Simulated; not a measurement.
# How long does MP2 take for CH3FInNS?

CH3FInNS (SMILES C=[N][In]([F])[SH]) has 8 atoms, and is taken here as neutral and with spin multiplicity 3, which need not be its ground state. A run at the MP2/STO-3G level (54 basis functions) finished in 3.4 s, on 4 threads of an Arm Neoverse V1.

Neighbour distances include: In–S 2.35 Å, In–F 1.96 Å, In–N 2.06 Å, C–N 1.26 Å. Single points with forces, computed with an electronic-structure code. Settings: unrestricted. Each one ran with 4 threads of an Arm Neoverse V1.
- PBE-QIDH (def2-SVP, 101 functions; 12 frozen orbitals; core potential): 30 s; energy −781.65210 hartree
- MP2 (STO-3G, 54 functions; 26 frozen orbitals): 3.4 s; energy −6267.04155 hartree, correlation energy −0.13898 hartree

No cost ratio is given, since the runs differ in settings.

The MP2/STO-3G run was launched with `dft run in.yaml --threads 4 --pin off --events-out ev --progress --plain --max-ram 10444MiB`.

Times are wall-clock times, each measured once on a host shared with other jobs, which makes it rough. The times of the program are those of a development build of December 2026. Unless noted, its times include a search for a lower state from other starts. Results belong to these settings; their convergence is not shown here.
